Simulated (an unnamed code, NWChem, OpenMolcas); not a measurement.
# How long does CCSD(T) take for InPH4O?

InPH4O has 7 atoms, and is taken here with a charge of +1 and with spin multiplicity 2. A run at the CCSD(T)/def2-SVPD level (111 basis functions) finished in 4.6 min in the unnamed code, on 1 thread of an Arm Neoverse V1.

Neighbour distances include: In–P 2.50 Å, P–O 1.67 Å, In–H 1.72 to 1.73 Å, P–H 1.43 Å. Single points, computed with the unnamed code. Settings: def2-SVPD (111 functions); unrestricted; core potential. Each one ran with 1 thread of an Arm Neoverse V1.

| Method | Energy (hartree) | Correlation energy (hartree) | Wall time | Notes |
| --- | --- | --- | --- | --- |
| PBE | −608.38217 | – | 20 s |  |
| SVWN5 | −606.48467 | – | 13 s |  |
| r²SCAN | −608.62667 | – | 45 s |  |
| HF | −606.67210 | – | 9.9 s |  |
| B3LYP | −608.70821 | – | 31 s |  |
| PBE0 | −608.40820 | – | 29 s |  |
| ωB97M-V | −608.50940 | – | 4.1 min |  |
| B2PLYP | −608.14580 | – | 36 s | 10 frozen orbitals |
| MP2 | −607.06739 | −0.39529 | 9.9 s | 10 frozen orbitals |
| RPA@PBE | −607.31821 | −0.69914 | 40 s | 10 frozen orbitals |
| CCSD(T) | −607.12221 | −0.45010 | 4.6 min | 10 frozen orbitals |

No ratio to PBE is drawn for the higher levels, because of different settings or searches for a lower state. MP2 gives 88 % of the correlation energy of CCSD(T).

The geometry is the same as above. Single points, run with OpenMolcas 26.06. Settings: def2-SVPD (111 functions); unrestricted; core potential. Hardware for each run: 1 thread of an Intel Xeon Platinum 8259CL (Cascade Lake).

| Method | Energy (hartree) |
| --- | --- |
| PBE | −608.38217 |
| r²SCAN | −608.62657 |
| HF | −606.67210 |
| PBE0 | −608.40820 |

The geometry is the same as above. Single points, run with NWChem 7.3.0. Settings: def2-SVPD (111 functions); unrestricted; core potential. Each one ran with 1 thread of an Intel Xeon at 2.3 GHz.

| Method | Energy (hartree) | Correlation energy (hartree) | Notes |
| --- | --- | --- | --- |
| PBE | −608.38218 | – |  |
| HF | −606.67210 | – |  |
| PBE0 | −608.40820 | – |  |
| MP2 | −607.06739 | −0.39529 | 10 frozen orbitals |

The CCSD(T) run was launched with `dft run in.yaml --threads 1 --pin off --max-ram 3480MiB --events-out events.jsonl --progress --plain --runs-dir runs`.

Times are wall-clock times, each measured once on a host shared with other jobs, which makes it rough. The times of the unnamed code are those of a development build of December 2026. Unless noted, its times include a search for a lower state from other starts. The results hold for the settings shown, and need not be converged.
